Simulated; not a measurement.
# The cost of calculations on In15GaN16

The system is a periodic cell of composition In15GaN16. A run at the HSE06 level (96 atoms, 1×1×1 k mesh) finished in 67 s, on one NVIDIA GB300 GPU and 8 threads of an Arm Neoverse V2.

Cell: 96 atoms, space group P1, edges of 10.470, 12.219 and 11.389 Å, angles of 90°, 15.18 Å³ per atom. Single point with forces, populations and analysis of states, computed with an electronic-structure code. Settings: plane waves to 420 eV with PAW; a 1×1×1 k mesh; no spin polarisation. HSE06 took 67 s on one NVIDIA GB300 GPU and 8 threads of an Arm Neoverse V2. Result: gap 0.84 eV, largest force 0.154 eV/Å.

Starting cell: 96 atoms, space group P1, edges of 10.547, 12.179 and 11.365 Å, angles of 90°, 15.21 Å³ per atom. Relaxation of the atoms and part of the cell, run with an electronic-structure code. Further output: populations. Settings: plane waves to 420 eV with PAW; a 1×1×1 shifted k mesh; no spin polarisation. PBEsol took 13 s on one NVIDIA GB300 GPU and 8 threads of an Arm Neoverse V2. Result: relaxed volume 15.18 Å³/atom, gap 2.62 eV.

Times are wall-clock times, each measured once on a host shared with other jobs, which makes it rough. Other jobs may have used the GPU too. The times of the program are those of a development build of December 2026. Gaps are read on the k mesh, which can miss the band edges. Results belong to these settings; their convergence is not shown here.
